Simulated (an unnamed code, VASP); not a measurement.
# The cost of calculations on Y2FeSi2

The system is a crystal of composition Y2FeSi2. A run at the r²SCAN level (10 atoms, 5×5×5 k mesh) took 58 min in VASP, with 1 MPI rank on an AMD EPYC (Zen 5).

Starting cell: 10 atoms, space group C2/m, edges of 5.662, 5.662 and 9.977 Å, angles of 117.1°, 117.1° and 42.8°, 18.95 Å³ per atom. Relaxation of cell and atoms, run with the unnamed code. Settings: plane waves to 420 eV with PAW; a 10×10×6 k mesh; no spin polarisation; PBE. Result: relaxed volume 18.96 Å³/atom, no gap.

Another cell: 10 atoms, space group C2/m, edges of 4.141, 5.623 and 8.975 Å, angles of 97.8°, 76.7° and 111.6°, 18.88 Å³ per atom. Single point with forces and stress, computed with VASP 6.6.1. Settings: plane waves to 660 eV with PAW (Fe, Si, Y_sv); a 5×5×5 k mesh; no spin polarisation; symmetry off. r²SCAN took 58 min with 1 MPI rank on an AMD EPYC (Zen 5). Result: no gap, pressure −1.0 GPa, largest force 0.913 eV/Å.

The forces show that the atoms are well away from equilibrium. The time of r²SCAN includes a first step with PBE, which took 18 min.

Each step of the r²SCAN run was launched with `mpirun -np 1 vasp_std > vasp.out`.

Each time is the wall time of a single run on a shared host, where other jobs can slow it. The results hold for the settings shown, and need not be converged.
